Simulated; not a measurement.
# Timings for C3H10AlNS: HF and r²SCAN

C3H10AlNS has 16 atoms, and is taken here as neutral and with spin multiplicity 1. A run at the r²SCAN-D4/def2-SVP level (142 basis functions) finished in 2.0 s, on 4 threads of an Arm Neoverse V1. Every run below took under ten seconds.

Neighbour distances include: Al–S 2.54 Å, C–S 1.79 to 1.82 Å, Al–N 2.05 Å, Al–C 2.03 Å. Single points, run with an electronic-structure code. Hardware for each run: 4 threads of an Arm Neoverse V1.
- r²SCAN-D4 (def2-SVP, 142 functions; no search from other starts): 2.0 s; energy −815.20876 hartree
- HF (STO-3G, 48 functions): 0.18 s; energy −803.94477 hartree

No ratio is drawn from the two times, since the runs differ in settings.

The r²SCAN-D4/def2-SVP run was launched with `dft run input.yaml --threads 4 --pin off --max-ram 7830MiB --events-out events.jsonl --progress --plain --runs-dir runs`.

Each time is the wall time of a single run on a shared host, where other jobs can slow it. The times of the program are those of a development build of December 2026. Unless noted, its times include a search for a lower state from other starts. The results hold for the settings shown, and need not be converged.
